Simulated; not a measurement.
# What PBE and RPA@PBE cost for Zn3H12S3

Zn3H12S3 has 18 atoms, and is taken here as neutral and with spin multiplicity 1. A run at the RPA@PBE/def2-TZVP level (327 basis functions) needed 18 s, on 4 threads of an Arm Neoverse V2, building on an earlier run. Every run below took under a minute.

Neighbour distances: Zn–H 1.56 to 1.57 Å, S–H 1.36 Å. No bond of normal length joins its 6 pieces, which come within 2.87 Å. Single points, computed with an electronic-structure code. Each run used 4 threads of an Arm Neoverse V2.

| Method | Basis | Energy (hartree) | Correlation energy (hartree) | HOMO–LUMO gap (eV) | Dipole (D) | Wall time | Notes |
| --- | --- | --- | --- | --- | --- | --- | --- |
| PBE-D4 | def2-TZVP (327 functions) | −6538.59984 | – | 4.43 | 0.02 | 9.0 s | no search from other starts; started from an earlier run; also forces |
| r²SCAN-D4 | def2-TZVP (327 functions) | −6539.80372 | – | 4.94 | – | 16 s | no search from other starts; started from an earlier run |
| HF | STO-3G (93 functions) | −6457.75266 | – | 7.36 | – | 5.5 s | no search from other starts |
| LC-ωPBE | def2-TZVP (327 functions) | −6538.91472 | – | 11.55 | – | 11 s | no search from other starts; started from an earlier run |
| PBE0-D4 | def2-TZVP (327 functions) | −6538.75856 | – | 6.53 | – | 21 s | no search from other starts; started from an earlier run |
| r²SCAN0-D4 | def2-TZVP (327 functions) | −6539.67131 | – | 6.85 | – | 27 s | no search from other starts; started from an earlier run |
| PBE0-DH | def2-mTZVP (201 functions) | −6538.35435 | – | – | – | 42 s | 30 frozen orbitals; also forces |
| MP2 | def2-TZVP (327 functions) | −6534.79272 | −1.88874 | – | – | 16 s | 42 frozen orbitals; no search from other starts; started from an earlier run |
| RPA@PBE | def2-TZVP (327 functions) | −6535.49800 | −2.76677 | – | – | 18 s | 42 frozen orbitals; no search from other starts; started from an earlier run |

No ratio to PBE-D4/def2-TZVP is drawn for the higher levels, since the runs differ in settings.

The RPA@PBE/def2-TZVP run was launched with `dft run in.yaml --threads 4 --pin off --events-out ev --progress --plain --max-ram 4787MiB`.

Each time is the wall time of a single run on a host shared with other jobs, which makes it rough. The times of the program are those of a development build of December 2026. Unless noted, its times include a search for a lower state from other starts. Results belong to these settings; their convergence is not shown here.
